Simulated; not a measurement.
# The cost of calculations on VOF4

VOF4 has 6 atoms, and is taken here with a charge of −1 and with spin multiplicity 3, which need not be its ground state. A run at the PBE0-D4/def2-TZVPD level (248 basis functions) took 41 s, on 4 threads of an Arm Neoverse V1. Every run below took under five minutes.

Neighbour distances: V–F 1.81 Å, V–O 1.57 Å. Single points, run with an electronic-structure code. Settings: def2-TZVPD (248 functions); unrestricted; no search from other starts. Each one ran with 4 threads of an Arm Neoverse V1.

| Method | Energy (hartree) | Wall time | Notes |
| --- | --- | --- | --- |
| PBE-D4 | −1418.39126 | 19 s | started from an earlier run |
| r²SCAN-D4 | −1418.82722 | 60 s | started from an earlier run |
| PBE0-D4 | −1418.34711 | 41 s |  |

No ratio to PBE-D4 is drawn for r²SCAN-D4 or PBE0-D4, because of different settings or a start from an earlier run. The highest filled level lies above zero in at least one run, where the extra charge is then held only by the finite basis.

The PBE0-D4 run was launched with `dft run in.yaml --threads 4 --pin off --events-out ev --progress --plain --max-ram 3916MiB`.

Each time is the wall time of a single run on a shared host, where other jobs can slow it. The times of the program are those of a development build of December 2026. Results belong to these settings; their convergence is not shown here.
